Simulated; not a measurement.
# The cost of calculations on GaSi2HClF

GaSi2HClF (SMILES F[Si]1(Cl)[Si][GaH]1) has 6 atoms, and is taken here as neutral and with spin multiplicity 1. A run at the CCSD(T)/def2-SVP level (105 basis functions) needed 6.3 s, on 2 threads of an Intel Xeon 6975P-C (Granite Rapids).

Neighbour distances include: Ga–Si 2.30 to 2.77 Å, Si–Cl 2.07 Å, Si–Si 2.21 Å, Si–F 1.65 Å. Single points, run with an electronic-structure code. Hardware for each run: 2 threads of an Intel Xeon 6975P-C (Granite Rapids).

| Method | Basis | Energy (hartree) | Correlation energy (hartree) | HOMO–LUMO gap (eV) | Dipole (D) | Wall time | Notes |
| --- | --- | --- | --- | --- | --- | --- | --- |
| PBE0 | def2-TZVPD (235 functions) | −3063.88954 | – | 3.97 | 2.37 | 9.9 s | also forces |
| MP2 | def2-TZVPP (219 functions) | −3061.63856 | −0.88509 | – | – | 6.9 s | 25 frozen orbitals |
| CCSD(T) | def2-SVP (105 functions) | −3060.76261 | −0.75499 | – | – | 6.3 s | 25 frozen orbitals |

No ratio to PBE0/def2-TZVPD is drawn for MP2/def2-TZVPP or CCSD(T)/def2-SVP, since the runs differ in settings.

The CCSD(T)/def2-SVP run was launched with `dft run input.yaml --threads 2 --pin off --max-ram 4350MiB --events-out events.jsonl --progress --plain --runs-dir runs`.

Each time is the wall time of a single run on a host shared with other jobs, which makes it rough. The program was a development build of December 2026, and later builds may differ in speed. Unless noted, its times include a search for a lower state from other starts. The results hold for the settings shown, and need not be converged.
